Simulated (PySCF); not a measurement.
# What HCTH407 and PBE0 cost for C5H10FOS

C5H10FOS (SMILES C=CC[S+](C)(=O)CF) has 18 atoms, and is taken here with a charge of +1 and with spin multiplicity 1. An NMR calculation at the PBE0/pcSseg-1 level (193 basis functions) needed 32 s in PySCF, on 1 thread of an Arm Neoverse V1. Every run below took under five minutes.

Neighbour distances include: S–O 1.42 Å, C–S 1.80 to 1.85 Å, C–F 1.35 Å, C–C 1.32 to 1.49 Å. NMR calculations with field gradients, run with PySCF 2.14.0 (with in-house routines). Settings: pcSseg-1 (193 functions); density fitting. Each run used 1 thread of an Arm Neoverse V1.
- HCTH407 (also a triplet excitation): 76 s; mean C shielding 88.7 ppm, mean H shielding 26.45 ppm, HOMO–LUMO gap 4.95 eV
- PBE0: 32 s; mean C shielding 90.0 ppm, mean H shielding 26.45 ppm, HOMO–LUMO gap 7.11 eV

No cost ratio is given, since the runs differ in settings.

Times are wall-clock times, each measured once on a host shared with other jobs, which makes it rough. The results hold for the settings shown, and need not be converged.
